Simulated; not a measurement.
# C3H5NO: results and run times by method

C3H5NO has 10 atoms, and is taken here with a charge of +1 and with spin multiplicity 2. A run at the RPA@HF/aug-cc-pVDZ level (160 basis functions) needed 13 s, on 2 threads of an Arm Neoverse V1. Every run below took under a minute.

Neighbour distances include: C–O 1.42 Å, C–N 1.34 Å, C–C 1.21 to 1.45 Å, O–H 0.96 Å. Single points, computed with an electronic-structure code. Settings: aug-cc-pVDZ (160 functions); unrestricted. Each run used 2 threads of an Arm Neoverse V1.
- r²SCANh (also forces): 17 s; energy −246.78366 hartree
- RPA@HF (no frozen orbitals): 13 s; energy −246.33590 hartree, correlation energy −0.84308 hartree

No cost ratio is given, since the runs differ in settings.

The RPA@HF run was launched with `dft run in.yaml --threads 2 --pin off --events-out ev --progress --plain --max-ram 4352MiB`.

Times are wall-clock times, each measured once on a shared host, where other jobs can slow it. The times of the program are those of a development build of December 2026. Unless noted, its times include a search for a lower state from other starts. The results hold for the settings shown, and need not be converged.
